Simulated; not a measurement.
# Timings for NaPt5: PBE, RPA@PBE and more

NaPt5 has 6 atoms, and is taken here with a charge of −1 and with spin multiplicity 1. A run at the RPA@PBE/def2-TZVPD level (250 basis functions) took 1.9 min, on 4 threads of an Arm Neoverse V2, building on an earlier run. Every run below took under five minutes.

Neighbour distances: Pt–Pt 2.50 to 2.60 Å, Na–Pt 2.61 to 3.13 Å. Single points, computed with an electronic-structure code. Settings: def2-TZVPD (250 functions); no search from other starts; core potential; started from an earlier run. Each one ran with 4 threads of an Arm Neoverse V2.

| Method | Energy (hartree) | Correlation energy (hartree) | HOMO–LUMO gap (eV) | Wall time | Notes |
| --- | --- | --- | --- | --- | --- |
| PBE-D4 | −759.38660 | – | 0.12 | 9.0 s | also forces |
| r²SCAN-D4 | −759.46730 | – | 0.40 | 17 s |  |
| BHLYP-D4 | −758.41439 | – | 3.59 | 18 s |  |
| PBE0-D4 | −759.06361 | – | 1.94 | 16 s |  |
| ωB97M-V | −758.67118 | – | 4.92 | 65 s |  |
| B2PLYP | −758.21777 | – | – | 22 s | 1 frozen orbital |
| MP2 | −756.60680 | −2.66154 | – | 91 s | 1 frozen orbital |
| RPA@PBE | −757.09079 | −3.29774 | – | 1.9 min | 1 frozen orbital |

No ratio to PBE-D4 is drawn for the higher levels, since the runs differ in settings.

The RPA@PBE run was launched with `dft run in.yaml --threads 4 --pin off --events-out ev --progress --plain --max-ram 4787MiB`.

Each time is the wall time of a single run on a shared host, where other jobs can slow it. The program was a development build of December 2026, and later builds may differ in speed. The results hold for the settings shown, and need not be converged.
